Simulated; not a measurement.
# SrSn3S4 at 2 levels of theory: results, times and hardware

The system is a crystal of composition SrSn3S4. A run at the r²SCAN level (8 atoms, 6×6×6 k mesh) finished in 30 s, on 2 threads of an Arm Neoverse V1. Every run below took under a minute.

Cell: 8 atoms, space group I4/mmm, edges of 7.203 Å, angles of 131.8°, 131.8° and 70.5°, 25.41 Å³ per atom. Single points with forces, stress and bands on a path, computed with an electronic-structure code. Settings: a 6×6×6 k mesh; no spin polarisation. Each run used 2 threads of an Arm Neoverse V1.
- PBE (plane waves to 420 eV with PAW): 13 s; gap 0.14 eV, pressure 0.8 GPa, largest force 0.022 eV/Å
- r²SCAN (plane waves to 500 eV with PAW): 30 s; no gap, pressure 0.0 GPa, largest force 0.000 eV/Å

No ratio is drawn from the two times, since the runs differ in settings.

The r²SCAN run was launched with `dft run input.yaml --threads 2 --pin off --max-ram 3686MiB --backend cpu --events-out ev --progress --plain --runs-dir out`.

Each time is the wall time of a single run on a shared host, where other jobs can slow it. The times of the program are those of a development build of December 2026. Gaps are read on the k mesh, which can miss the band edges. The results hold for the settings shown, and need not be converged.
